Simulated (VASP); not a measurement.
# The cost of calculations on W

The system is a crystal of composition W. A relaxation of cell and atoms at the r²SCAN level (1 atom, 9×9×9 k mesh) finished in 92 s in VASP, with 1 MPI rank on an AMD EPYC (Zen 5). Every run below took under five minutes.

Starting cell: 1 atom, space group Pm-3m, edges of 2.590 Å, angles of 90°, 17.37 Å³ per atom. Relaxations of cell and atoms, run with VASP 6.6.1. Settings: no spin polarisation.

| Method | Basis | k mesh | Relaxed volume (Å³/atom) | Gap (eV) | Wall time | Hardware |
| --- | --- | --- | --- | --- | --- | --- |
| PBE | PAW (W_sv), 600 eV | 18×18×18 | 18.46 | none | 57 s | 1 MPI rank, AMD EPYC 9R45 (Zen 5) |
| r²SCAN | PAW (W_sv), 550 eV | 9×9×9 | 18.21 | none | 92 s | 1 MPI rank, AMD EPYC (Zen 5) |

No cost ratio is given, since the runs differ in hardware and settings. The time of r²SCAN includes a first relaxation with PBE, which took 27 s.

Each step of the r²SCAN run was launched with `mpirun -np 1 vasp_std > vasp.out`.

Each time is the wall time of a single run on a host shared with other jobs, which makes it rough. Results belong to these settings; their convergence is not shown here.
